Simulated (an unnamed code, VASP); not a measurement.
# Eu2AuBi at 2 levels of theory: results, times and hardware

The system is a crystal of composition Eu2AuBi. A relaxation of cell and atoms at the r²SCAN level (4 atoms, 10×10×10 k mesh) took 2.8 min in the unnamed code, on 1 thread of an Intel Xeon Platinum 8488C (Sapphire Rapids).

Starting cell: 4 atoms, space group Fm-3m, edges of 5.520 Å, angles of 60°, 29.73 Å³ per atom. Relaxation of cell and atoms, computed with the unnamed code. Further output: populations. Settings: plane waves to 500 eV with PAW; a 10×10×10 k mesh; spin-polarised. r²SCAN took 2.8 min on 1 thread of an Intel Xeon Platinum 8488C (Sapphire Rapids). Result: relaxed volume 29.49 Å³/atom, no gap, net moment 14.00 μB.

The cell is the same as at the start above. Single point with populations, run with VASP 6.6.1. Settings: plane waves to 600 eV with PAW (Au, Bi_d, Eu); a 4×4×4 k mesh; spin-polarised; PBE. Result: no gap, pressure 0.0 GPa, net moment 14.00 μB.

The r²SCAN run was launched with `dft run input.yaml --threads 1 --pin off --max-ram 2560MiB --backend cpu --events-out ev --progress --plain --runs-dir out`.

Each time is the wall time of a single run on a shared host, where other jobs can slow it. The times of the unnamed code are those of a development build of December 2026. With spin, its times can include a search for a lower state. Some runs may not have reached the lowest state. The results hold for the settings shown, and need not be converged.
